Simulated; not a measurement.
# C5H8AlCl: results and run times by method

C5H8AlCl (SMILES C=[CH][Al]([Cl])[C](=C)C) has 15 atoms, and is taken here as neutral and with spin multiplicity 1. A run at the CCSD(T)/def2-SVP level (146 basis functions) took 27 s, on 4 threads of an Arm Neoverse V1. Every run below took under a minute.

Neighbour distances: Al–Cl 2.12 Å, Al–C 1.94 to 1.95 Å, C–C 1.35 to 1.51 Å, C–H 1.10 Å. Single points, run with an electronic-structure code. Hardware for each run: 4 threads of an Arm Neoverse V1.
- MP2 (def2-TZVPP, 351 functions; 15 frozen orbitals): 11 s; energy −896.62952 hartree, correlation energy −1.07709 hartree
- CCSD(T) (def2-SVP, 146 functions; 15 frozen orbitals): 27 s; energy −896.06414 hartree, correlation energy −0.96566 hartree

No cost ratio is given, since the runs differ in settings.

Another geometry was used too. Neighbour distances: Al–Cl 2.03 Å, Al–C 1.99 Å, C–C 1.33 to 1.50 Å, C–H 1.08 to 1.09 Å. Single point, computed with an electronic-structure code. Settings: def2-SVP (146 functions); no search from other starts. r²SCAN-D4 took 2.3 s on 4 threads of an Arm Neoverse V1. Result: energy −897.46417 hartree.

The CCSD(T)/def2-SVP run was launched with `dft run input.yaml --threads 4 --pin off --max-ram 7830MiB --events-out events.jsonl --progress --plain --runs-dir runs`.

Times are wall-clock times, each measured once on a host shared with other jobs, which makes it rough. The times of the program are those of a development build of December 2026. Unless noted, its times include a search for a lower state from other starts. Results belong to these settings; their convergence is not shown here.
